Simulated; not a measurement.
# CH4AlF2Sn: results and run times by method

CH4AlF2Sn (SMILES [CH3][SnH+][Al]([F])[F]) has 9 atoms, and is taken here with a charge of +1 and with spin multiplicity 1. A run at the CCSD(T)/def2-SVP level (106 basis functions) took 12 s, on 2 threads of an Intel Xeon Platinum 8375C (Ice Lake). Every run below took under a minute.

Neighbour distances include: Al–Sn 2.70 Å, Sn–C 2.14 Å, Al–F 1.65 Å, Sn–H 1.73 Å. Single points, computed with an electronic-structure code. Settings: core potential. Each run used 2 threads of an Intel Xeon Platinum 8375C (Ice Lake).
- MP2 (def2-TZVPP, 241 functions; 12 frozen orbitals): 5.7 s; energy −695.40709 hartree, correlation energy −1.04826 hartree
- CCSD(T) (def2-SVP, 106 functions; 12 frozen orbitals): 12 s; energy −694.67261 hartree, correlation energy −0.71423 hartree

No ratio is drawn from the two times, since the runs differ in settings.

Another geometry was used too. Neighbour distances include: Al–Sn 2.78 Å, Sn–C 2.20 Å, Al–F 1.63 to 1.64 Å, Sn–H 1.77 Å. Single point, run with an electronic-structure code. Settings: def2-SVP (106 functions); no search from other starts; core potential. r²SCAN-D4 took 1.6 s on 2 threads of an Intel Xeon Platinum 8375C (Ice Lake). Result: energy −696.45641 hartree, HOMO–LUMO gap 3.12 eV.

The CCSD(T)/def2-SVP run was launched with `dft run input.yaml --threads 2 --pin off --max-ram 4350MiB --events-out events.jsonl --progress --plain --runs-dir runs`.

Times are wall-clock times, each measured once on a host shared with other jobs, which makes it rough. The program was a development build of December 2026, and later builds may differ in speed. Unless noted, its times include a search for a lower state from other starts. The results hold for the settings shown, and need not be converged.
